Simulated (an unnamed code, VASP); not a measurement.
# Pb12Se4S8: results and run times by method

The system is an interface cell of composition Pb12Se4S8. A run at the HSE06 level (24 atoms, 4×4×1 k mesh) took 34 s in the unnamed code, on one NVIDIA GB300 GPU and 8 threads of an Arm Neoverse V2.

Cell: 24 atoms, edges of 4.313, 4.313 and 35.660 Å, angles of 90°. Single point with forces, populations and analysis of states, computed with the unnamed code. Settings: plane waves to 420 eV with PAW; a 4×4×1 k mesh; no spin polarisation. HSE06 took 34 s on one NVIDIA GB300 GPU and 8 threads of an Arm Neoverse V2. Result: gap 0.77 eV, largest force 0.008 eV/Å.

The cell is the same as above. Single point with forces, stress and fields on a grid, run with VASP 6.6.1. Settings: plane waves to 400 eV with PAW (Pb_d, S, Se); a 6×6×1 k mesh; no spin polarisation; PBEsol. Result: gap 0.26 eV, largest force 0.009 eV/Å.

The HSE06 run was launched with `dft run in.yaml --threads 8 --pin off --max-ram 118750MiB --runs-dir r --events-out ev --progress --plain --backend cuda --devices 0,`.

Each time is the wall time of a single run on a shared host, where other jobs can slow it. Other jobs may have used the GPU too. The times of the unnamed code are those of a development build of December 2026. Gaps lie between the cell's highest filled and lowest empty level on the k mesh. The results hold for the settings shown, and need not be converged.
